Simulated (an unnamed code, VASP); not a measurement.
# The cost of calculations on C4N3H5

The system is a periodic cell of composition C4N3H5. A relaxation of cell and atoms at the r²SCAN level (24 atoms, 4×4×4 k mesh) took 2.5 min in the unnamed code, on 4 threads of an Arm Neoverse V2.

Starting cell: 24 atoms, space group Cmc2_1, edges of 5.218, 7.707 and 6.386 Å, angles of 90°, 114.1° and 90°, 9.77 Å³ per atom. Relaxation of cell and atoms, computed with the unnamed code. Settings: plane waves to 500 eV with PAW; a 4×4×4 k mesh; no spin polarisation. r²SCAN took 2.5 min on 4 threads of an Arm Neoverse V2. Result: relaxed volume 9.88 Å³/atom, gap 4.85 eV.

The cell is the same as at the start above. Single point with forces and stress, run with VASP 6.6.1. Settings: plane waves to 1330 eV with PAW (C_h, H_h, N_h); a 4×4×4 k mesh; no spin polarisation; PBE-D3(BJ). Result: gap 4.31 eV, pressure −0.1 GPa, largest force 0.043 eV/Å.

The r²SCAN run was launched with `dft run input.yaml --threads 4 --pin off --max-ram 9216MiB --backend cpu --events-out ev --progress --plain --runs-dir out`.

Each time is the wall time of a single run on a host shared with other jobs, which makes it rough. The times of the unnamed code are those of a development build of December 2026. Gaps are read on the k mesh, which can miss the band edges. Results belong to these settings; their convergence is not shown here.
